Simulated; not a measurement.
# C8H20Cl2GeN2 at 2 levels of theory: results, times and hardware

C8H20Cl2GeN2 has 33 atoms, and is taken here with a charge of +1 and with spin multiplicity 2. A run at the PBE0-D4/def2-SVP level (308 basis functions) needed 35 s, on 4 threads of an Arm Neoverse V2.

Neighbour distances include: Ge–Cl 2.19 to 2.20 Å, Ge–N 1.82 to 1.84 Å, C–N 1.48 to 1.49 Å, C–C 1.54 Å. Single points, run with an electronic-structure code. Settings: def2-SVP (308 functions); unrestricted; no search from other starts. Each run used 4 threads of an Arm Neoverse V2.
- PBE-D4 (started from an earlier run): 18 s; energy −3421.54207 hartree
- PBE0-D4: 35 s; energy −3421.72629 hartree

No cost ratio is given, since the runs differ in settings.

The PBE0-D4 run was launched with `dft run in.yaml --threads 4 --pin off --events-out ev --progress --plain --max-ram 6963MiB`.

Each time is the wall time of a single run on a shared host, where other jobs can slow it. The times of the program are those of a development build of December 2026. Results belong to these settings; their convergence is not shown here.
